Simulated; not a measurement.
# Zn15SnO16: results and run times by method

The system is a supercell of composition Zn15SnO16 with a charge of +2 per cell. A run at the HSE06 level (32 atoms, 1×1×1 shifted k mesh) took 15 s, on one NVIDIA H100 GPU and 2 threads of an AMD EPYC 7R13 (Zen 3), building on an earlier run. Every run below took under a minute.

Cell: 32 atoms, edges of 6.560, 6.560 and 10.588 Å, angles of 90°, 90° and 120°, 12.33 Å³ per atom. Single points with forces, run with an electronic-structure code. Settings: a 1×1×1 shifted k mesh; no spin polarisation. Each run used one NVIDIA H100 GPU and 2 threads of an AMD EPYC 7R13 (Zen 3).
- PBE (plane waves to 550 eV with PAW (an earlier set)): 1.9 s; gap 2.33 eV, largest force 0.019 eV/Å
- r²SCAN (plane waves to 500 eV with PAW (an earlier set)): 4.9 s; gap 2.70 eV, largest force 0.289 eV/Å
- HSE06 (plane waves to 420 eV with PAW (an earlier set); started from an earlier run; also populations and analysis of states): 15 s; gap 4.03 eV, largest force 0.592 eV/Å

No ratio to PBE is drawn for r²SCAN or HSE06, since the runs differ in settings. At one k point in this cell, the results of HSE06 may be off.

Times are wall-clock times, each measured once on a shared host, where other jobs can slow it. Other jobs may have used the GPU too. The times of the program are those of a development build of December 2026. Gaps lie between the cell's highest filled and lowest empty level on the k mesh. The 1×1×1 mesh is coarse, and a denser one would cost more. Results belong to these settings; their convergence is not shown here.
